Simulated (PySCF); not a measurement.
# The cost of calculations on C3FN3O

C3FN3O (SMILES N#Cc1nnc(F)o1) has 8 atoms, and is taken here as neutral and with spin multiplicity 1. A TDDFT calculation at the B3LYP/def2-SVPD level (166 basis functions) finished in 34 s in PySCF, on 1 thread of an Arm Neoverse N1. Every run below took under a minute.

Neighbour distances include: C–F 1.34 Å, C–O 1.35 to 1.41 Å, N–N 1.34 Å, C–N 1.15 to 1.32 Å. TDDFT calculation with polarisability and fields on a grid, run with PySCF 2.14.0 (with in-house routines). Settings: def2-SVPD (166 functions); density fitting. B3LYP (5 singlets and 2 triplets) took 34 s on 1 thread of an Arm Neoverse N1. Result: lowest singlet excitation 4.59 eV, HOMO–LUMO gap 5.76 eV.

The geometry is the same as above. NMR calculation with field gradients and fields on a grid, computed with PySCF 2.14.0 (with in-house routines). Settings: pcSseg-1 (136 functions); density fitting. PBE0 took 25 s on 1 thread of an Arm Neoverse N1. Result: mean C shielding 38.7 ppm, HOMO–LUMO gap 6.23 eV.

Each time is the wall time of a single run on a shared host, where other jobs can slow it. Results belong to these settings; their convergence is not shown here.
